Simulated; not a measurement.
# Li4F4: results and run times by method

Li4F4 has 8 atoms, and is taken here as neutral and with spin multiplicity 1. A run at the CCSD(T)/def2-TZVPP level (200 basis functions) needed 2.6 min, on 4 threads of an Arm Neoverse V1, building on an earlier run.

Neighbour distances: Li–F 1.69 Å, Li–Li 3.04 Å. Single points, run with an electronic-structure code. Settings: no search from other starts. Each run used 4 threads of an Arm Neoverse V1.

| Method | Basis | Energy (hartree) | Correlation energy (hartree) | HOMO–LUMO gap (eV) | Wall time | Notes |
| --- | --- | --- | --- | --- | --- | --- |
| BLYP-D4 | def2-TZVP (180 functions) | −430.11604 | – | 6.55 | 1.8 s | started from an earlier run |
| PBE-D4 | def2-TZVP (180 functions) | −429.65769 | – | 6.60 | 1.5 s | started from an earlier run |
| r²SCAN-D4 | def2-TZVP (180 functions) | −429.94173 | – | 7.62 | 3.1 s | started from an earlier run |
| HF | 6-31G (72 functions) | −428.02154 | – | 16.05 | 0.30 s |  |
| CAM-B3LYP-D4 | def2-TZVP (180 functions) | −430.01789 | – | 11.26 | 1.9 s | started from an earlier run |
| PBE0-D4 | def2-TZVP (180 functions) | −429.66825 | – | 9.16 | 1.9 s | started from an earlier run |
| ωB97X-V | def2-TZVP (180 functions) | −429.97029 | – | 13.03 | 5.5 s | started from an earlier run |
| PBE-QIDH | def2-TZVP (180 functions) | −429.64085 | – | – | 3.3 s | 4 frozen orbitals; started from an earlier run |
| MP2 | def2-TZVP (180 functions) | −429.42906 | −1.21237 | – | 1.8 s | 4 frozen orbitals; started from an earlier run |
| RPA@PBE | def2-TZVP (180 functions) | −430.01022 | −1.85099 | – | 4.4 s | 4 frozen orbitals; started from an earlier run |
| CCSD(T) | def2-TZVPP (200 functions) | −429.47818 | −1.25922 | – | 2.6 min | 4 frozen orbitals; started from an earlier run |

No ratio to PBE-D4/def2-TZVP is drawn for the higher levels, because of different settings or a start from an earlier run.

The CCSD(T)/def2-TZVPP run was launched with `dft run in.yaml --threads 4 --pin off --events-out ev --progress --plain --max-ram 3916MiB`.

Each time is the wall time of a single run on a host shared with other jobs, which makes it rough. The times of the program are those of a development build of December 2026. Results belong to these settings; their convergence is not shown here.
